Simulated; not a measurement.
# The cost of calculations on C5H6OSSi

C5H6OSSi (SMILES O=Cc1ccc([SiH3])s1) has 14 atoms, and is taken here as neutral and with spin multiplicity 1. A run at the CCSD(T)/def2-SVP level (150 basis functions) took 71 s, on 2 threads of an Arm Neoverse V2. Every run below took under five minutes.

Neighbour distances include: C–S 1.74 Å, Si–C 1.88 Å, C–O 1.21 Å, C–C 1.38 to 1.46 Å. Single points, run with an electronic-structure code. Hardware for each run: 2 threads of an Arm Neoverse V2.

| Method | Basis | Energy (hartree) | Correlation energy (hartree) | Wall time | Notes |
| --- | --- | --- | --- | --- | --- |
| MP2 | def2-TZVPP (354 functions) | −955.57487 | −1.31413 | 25 s | 16 frozen orbitals |
| CCSD(T) | def2-SVP (150 functions) | −954.87506 | −1.16077 | 71 s | 16 frozen orbitals |

No cost ratio is given, since the runs differ in settings.

Another geometry was used too. Neighbour distances include: C–S 1.72 to 1.74 Å, Si–C 1.88 Å, C–O 1.21 Å, C–C 1.37 to 1.44 Å. Single point, computed with an electronic-structure code. Settings: def2-SVP (150 functions); no search from other starts. r²SCAN-D4 took 4.5 s on 2 threads of an Arm Neoverse V2. Result: energy −956.41799 hartree, HOMO–LUMO gap 3.29 eV.

The CCSD(T)/def2-SVP run was launched with `dft run input.yaml --threads 2 --pin off --max-ram 5220MiB --events-out events.jsonl --progress --plain --runs-dir runs`.

Each time is the wall time of a single run on a host shared with other jobs, which makes it rough. The program was a development build of December 2026, and later builds may differ in speed. Unless noted, its times include a search for a lower state from other starts. The results hold for the settings shown, and need not be converged.
